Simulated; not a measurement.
# NaSiNHOF at 3 levels of theory: results, times and hardware

NaSiNHOF has 6 atoms, and is taken here as neutral and with spin multiplicity 1. A run at the CCSD(T)/def2-SVP level (80 basis functions) took 14 s, on 1 thread of an Intel Xeon at 2.5 GHz (Skylake/Cascade Lake). Every run below took under a minute.

Neighbour distances include: Na–Si 2.82 Å, Si–F 1.70 Å, Si–O 1.58 Å, Si–N 1.60 Å. Single points, computed with an electronic-structure code. Each one ran with 1 thread of an Intel Xeon at 2.5 GHz (Skylake/Cascade Lake).

| Method | Basis | Energy (hartree) | Correlation energy (hartree) | Wall time | Notes |
| --- | --- | --- | --- | --- | --- |
| MP2 | def2-TZVPP (181 functions) | −681.34918 | −0.98573 | 13 s | 9 frozen orbitals |
| CCSD(T) | def2-SVP (80 functions) | −680.56174 | −0.66551 | 14 s | 9 frozen orbitals |

No cost ratio is given, since the runs differ in settings.

Another geometry was used too. Neighbour distances include: Na–Si 2.65 Å, Si–F 1.71 Å, Si–O 1.54 Å, Si–N 1.62 Å. Single point, run with an electronic-structure code. Settings: def2-SVP (80 functions); no search from other starts. r²SCAN-D4 took 4.8 s on 1 thread of an Intel Xeon at 2.5 GHz (Skylake/Cascade Lake). Result: energy −681.83299 hartree.

The CCSD(T)/def2-SVP run was launched with `dft run input.yaml --threads 1 --pin off --max-ram 2610MiB --events-out events.jsonl --progress --plain --runs-dir runs`.

Each time is the wall time of a single run on a shared host, where other jobs can slow it. The program was a development build of December 2026, and later builds may differ in speed. Unless noted, its times include a search for a lower state from other starts. Results belong to these settings; their convergence is not shown here.
